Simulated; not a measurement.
# C2H5FN2Si at 2 levels of theory: results, times and hardware

C2H5FN2Si (SMILES NC1=C([SiH2]F)N1) has 11 atoms, and is taken here as neutral and with spin multiplicity 3, which need not be its ground state. A run at the BHLYP/ANO-RCC-VTZP level (254 basis functions) needed 12 s, on 4 threads of an Arm Neoverse V2.

Neighbour distances include: Si–F 1.60 Å, Si–C 1.79 Å, C–N 1.33 to 1.59 Å, C–C 1.30 Å. Single point with forces, run with an electronic-structure code. Settings: def2-mTZVPP (162 functions); restricted open-shell. revPBE0-D3(BJ)-ATM took 4.7 s on 4 threads of an Arm Neoverse V2. Result: energy −577.83129 hartree, dipole 4.55 D.

Another geometry was used too. Neighbour distances include: Si–F 1.55 Å, Si–C 1.91 Å, C–N 1.29 to 1.50 Å, C–C 1.42 Å. The geometry need not be a minimum. Single point, computed with an electronic-structure code. Settings: ANO-RCC-VTZP (254 functions); restricted open-shell. BHLYP took 12 s on 4 threads of an Arm Neoverse V2. Result: energy −578.65618 hartree.

The BHLYP/ANO-RCC-VTZP run was launched with `dft run in.yaml --threads 4 --pin off --events-out ev --progress --plain --max-ram 10444MiB`.

Times are wall-clock times, each measured once on a shared host, where other jobs can slow it. The times of the program are those of a development build of December 2026. Unless noted, its times include a search for a lower state from other starts. The results hold for the settings shown, and need not be converged.
